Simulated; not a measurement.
# Timings for C5H7ClS: HF and r²SCAN

C5H7ClS (SMILES CCC(=S)C=CCl) has 14 atoms, and is taken here as neutral and with spin multiplicity 1. A run at the r²SCAN-D4/def2-SVP level (141 basis functions) finished in 2.3 s, on 4 threads of an Arm Neoverse V1.

Neighbour distances: C–Cl 1.71 Å, C–S 1.64 Å, C–C 1.34 to 1.53 Å, C–H 1.08 to 1.09 Å. Single points, computed with an electronic-structure code. Hardware for each run: 4 threads of an Arm Neoverse V1.

| Method | Basis | Energy (hartree) | Wall time | Notes |
| --- | --- | --- | --- | --- |
| r²SCAN-D4 | def2-SVP (141 functions) | −1052.51662 | 2.3 s | no search from other starts |
| HF | STO-3G (50 functions) | −1038.77204 | 0.24 s |  |

No ratio is drawn from the two times, since the runs differ in settings.

The r²SCAN-D4/def2-SVP run was launched with `dft run input.yaml --threads 4 --pin off --max-ram 7830MiB --events-out events.jsonl --progress --plain --runs-dir runs`.

Each time is the wall time of a single run on a shared host, where other jobs can slow it. The program was a development build of December 2026, and later builds may differ in speed. Unless noted, its times include a search for a lower state from other starts. The results hold for the settings shown, and need not be converged.
